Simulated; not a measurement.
The cost of calculations on Pd4

Pd4 has 4 atoms, and is taken here as neutral and with spin multiplicity 5, which need not be its ground state. A run at the RPA@PBE/def2-TZVP level (160 basis functions) finished in 12 s, on 4 threads of an Arm Neoverse V1, building on an earlier run. Every run below took under five minutes.

Neighbour distances: Pd–Pd 2.48 to 2.60 Å. Single points, run with an electronic-structure code. Settings: def2-TZVP (160 functions); unrestricted; no search from other starts; core potential; started from an earlier run. Each run used 4 threads of an Arm Neoverse V1.

Method      Energy (hartree)  Correlation energy (hartree)  Wall time  Notes
LDA         −510.80121        –                             2.8 s
PBE-D4      −511.75405        –                             5.5 s
B97M-V      −511.60732        –                             22 s
r²SCAN-D4   −511.83320        –                             13 s
HF          −508.11927        –                             77 s
B3LYP-D4    −511.81552        –                             12 s
PBE0-D4     −511.58222        –                             22 s
r²SCAN0-D4  −511.59966        –                             46 s
MP2         −510.01334        −1.89407                      82 s       no frozen orbitals
RPA@PBE     −510.61881        −2.68982                      12 s       no frozen orbitals

No ratio to PBE-D4 is drawn for the higher levels, because of a start from an earlier run. ⟨S²⟩ of the unrestricted determinant reaches 6.41, against 6.00 for a pure spin state.

The RPA@PBE run was launched with:
    dft run in.yaml --threads 4 --pin off --events-out ev --progress --plain --max-ram 3916MiB

Times are wall-clock times, each measured once on a host shared with other jobs, which makes it rough. The times of the program are those of a development build of December 2026. The results hold for the settings shown, and need not be converged.
